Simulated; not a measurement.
# The cost of calculations on Al3BP4

The system is a crystal of composition Al3BP4. A run at the r²SCAN level (16 atoms, 4×4×6 k mesh) took 48 s, on 1 thread of an Intel Xeon 6975P-C (Granite Rapids). Every run below took under a minute.

Cell: 16 atoms, space group Pmn2_1, edges of 7.431, 6.433 and 6.119 Å, angles of 90°, 18.28 Å³ per atom. Single points, run with an electronic-structure code. Settings: a 4×4×6 k mesh; no spin polarisation. Each one ran with 1 thread of an Intel Xeon 6975P-C (Granite Rapids).

| Method | Basis | Gap (eV) | Pressure (GPa) | Largest force (eV/Å) | Wall time | Notes |
| --- | --- | --- | --- | --- | --- | --- |
| PBE | PAW, 420 eV | 1.30 | – | – | 47 s | started from an earlier run; also analysis of states |
| r²SCAN | PAW, 500 eV | 1.54 | −1.2 | 0.151 | 48 s | also forces and stress |

No cost ratio is given, since the runs differ in settings.

The r²SCAN run was launched with `dft run input.yaml --threads 1 --pin off --max-ram 2560MiB --backend cpu --events-out ev --progress --plain --runs-dir out`.

Each time is the wall time of a single run on a host shared with other jobs, which makes it rough. The program was a development build of December 2026, and later builds may differ in speed. Gaps are read on the k mesh, which can miss the band edges. The results hold for the settings shown, and need not be converged.
